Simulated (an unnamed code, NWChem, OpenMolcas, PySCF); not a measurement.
# BH3O2: results and run times by method

BH3O2 (SMILES OBO) has 6 atoms, and is taken here as neutral and with spin multiplicity 1. A run at the CCSD(T)/def2-QZVPP level (261 basis functions) took 23 s in the unnamed code, on one NVIDIA H100 GPU and 2 threads of an AMD EPYC 7R13 (Zen 3).

Neighbour distances: B–O 1.35 to 1.36 Å, O–H 0.96 Å, B–H 1.20 Å. The geometry need not be a minimum. Single points, computed with the unnamed code.

| Method | Basis | Energy (hartree) | Correlation energy (hartree) | HOMO–LUMO gap (eV) | Wall time | Hardware | Notes |
| --- | --- | --- | --- | --- | --- | --- | --- |
| BLYP-D4 | def2-TZVPP (135 functions) | −177.25224 | – | – | 0.95 s | 2 threads, Arm Neoverse V1 |  |
| PBE-D4 | def2-TZVPP (135 functions) | −177.08099 | – | – | 0.85 s | 2 threads, Arm Neoverse V1 |  |
| B97M-V | def2-TZVPP (135 functions) | −177.24660 | – | – | 3.7 s | 2 threads, Arm Neoverse V1 |  |
| r²SCAN-D4 | def2-TZVPP (135 functions) | −177.19222 | – | – | 1.9 s | 2 threads, Arm Neoverse V1 |  |
| B3LYP-D4 | def2-TZVPP (135 functions) | −177.29674 | – | – | 1.1 s | 2 threads, Arm Neoverse V1 |  |
| PBE0-D4 | def2-TZVPP (135 functions) | −177.08728 | – | 10.33 | 1.1 s | 2 threads, Arm Neoverse V1 |  |
| ωB97M-V | def2-TZVPP (135 functions) | −177.22515 | – | – | 3.7 s | 2 threads, Arm Neoverse V1 |  |
| B2PLYP | def2-TZVPP (135 functions) | −177.16403 | – | – | 1.8 s | 2 threads, Arm Neoverse V1 | 3 frozen orbitals |
| MP2 | def2-QZVPP (261 functions) | −176.98367 | −0.62946 | – | 5.5 s | 2 threads, Arm Neoverse V1 | 3 frozen orbitals |
| RPA@PBE | def2-TZVPP (135 functions) | −177.22442 | −0.91160 | – | 1.8 s | 2 threads, Arm Neoverse V1 | 3 frozen orbitals |
| CCSD(T) | def2-TZVPP (135 functions) | −176.96194 | −0.61650 | – | 9.5 s | 2 threads, Arm Neoverse V1 | 3 frozen orbitals |
| CCSD(T) | def2-QZVPP (261 functions) | −177.01389 | −0.65968 | – | 23 s | 1 × NVIDIA H100 + 2 threads, AMD EPYC 7R13 (Zen 3) | 3 frozen orbitals |

On like hardware and at like settings, B2PLYP/def2-TZVPP took about 0.49 times as long as B97M-V/def2-TZVPP, RPA@PBE/def2-TZVPP about 0.49 times and CCSD(T)/def2-TZVPP about 2.6 times. A ratio under one can come from fewer iterations or a quieter host. No ratio to B97M-V/def2-TZVPP is drawn for MP2/def2-QZVPP or CCSD(T)/def2-QZVPP, since the runs differ in hardware or settings. MP2/def2-QZVPP gives 95 % of the correlation energy of CCSD(T)/def2-QZVPP. A busy host probably lengthened the run of CCSD(T)/def2-QZVPP.

Another geometry was used too. Neighbour distances: B–O 1.36 Å, O–H 0.96 Å, B–H 1.20 Å. Single points, run with NWChem 7.3.0.

| Method | Basis | Energy (hartree) | Correlation energy (hartree) | HOMO–LUMO gap (eV) | Dipole (D) | Hardware | Notes |
| --- | --- | --- | --- | --- | --- | --- | --- |
| PBE | def2-TZVP (111 functions) | −177.07384 | – | 7.46 | 2.12 | 1 thread, AMD EPYC 9R45 (Zen 5) | also forces |
| r²SCAN | pcseg-1 (57 functions) | −177.07020 | – | – | 2.34 | 1 thread, Intel Xeon 6975P-C (Granite Rapids) |  |
| HF | def2-TZVP (111 functions) | −176.33991 | – | – | – | 1 thread, AMD EPYC 9R45 (Zen 5) | also forces |
| PBE0 | def2-TZVP (111 functions) | −177.08055 | – | 10.05 | 2.29 | 1 thread, AMD EPYC 9R45 (Zen 5) | also forces |
| MP2 | def2-TZVP (111 functions) | −176.91455 | −0.57464 | – | – | 1 thread, AMD EPYC 9R45 (Zen 5) | 3 frozen orbitals; also forces |
| CCSD(T) | def2-TZVP (111 functions) | −176.94833 | −0.60841 | – | – | 1 thread, AMD EPYC 9R45 (Zen 5) | 3 frozen orbitals |

MP2/def2-TZVP gives 94 % of the correlation energy of CCSD(T)/def2-TZVP.

The geometry is the same as just above. Single points, computed with OpenMolcas 26.06. Settings: def2-TZVP (111 functions). Each run used 1 thread of an Intel Xeon 6975P-C (Granite Rapids).

| Method | Energy (hartree) | Correlation energy (hartree) | HOMO–LUMO gap (eV) | Dipole (D) | Notes |
| --- | --- | --- | --- | --- | --- |
| PBE | −177.07384 | – | 7.46 | 2.12 | also forces |
| r²SCAN | −177.18662 | – | 8.25 | 2.20 | also forces |
| HF | −176.33991 | – | 16.54 | 2.64 | also forces |
| PBE0 | −177.08056 | – | 10.05 | 2.29 | also forces |
| B2PLYP | −177.15597 | – | – | – | 3 frozen orbitals |
| MP2 | −176.91455 | −0.57464 | – | – | 3 frozen orbitals |
| CCSD(T) | −176.94833 | −0.60841 | – | – | 3 frozen orbitals; Cholesky decomposition |

Another geometry was used too. Neighbour distances: B–O 1.36 Å, O–H 0.96 Å, B–H 1.19 Å. NMR calculations, computed with PySCF 2.14.0 (with in-house routines). Settings: pcSseg-2 (150 functions); density fitting. Hardware for each run: 1 thread of an AMD EPYC 9R14 (Zen 4).

| Method | Mean H shielding (ppm) | HOMO–LUMO gap (eV) |
| --- | --- | --- |
| KT3 | 28.29 | 7.03 |
| ωB97X-D | 28.19 | 13.30 |

The CCSD(T)/def2-QZVPP run was launched with `dft run in.yaml --threads 2 --pin off --events-out ev --progress --plain --max-ram 32768MiB --backend cuda --devices 0, --max-vram 18GiB`.

Each time is the wall time of a single run on a host shared with other jobs, which makes it rough. Other jobs may have used the GPU too. The times of the unnamed code are those of a development build of December 2026. Unless noted, its times include a search for a lower state from other starts. Results belong to these settings; their convergence is not shown here.
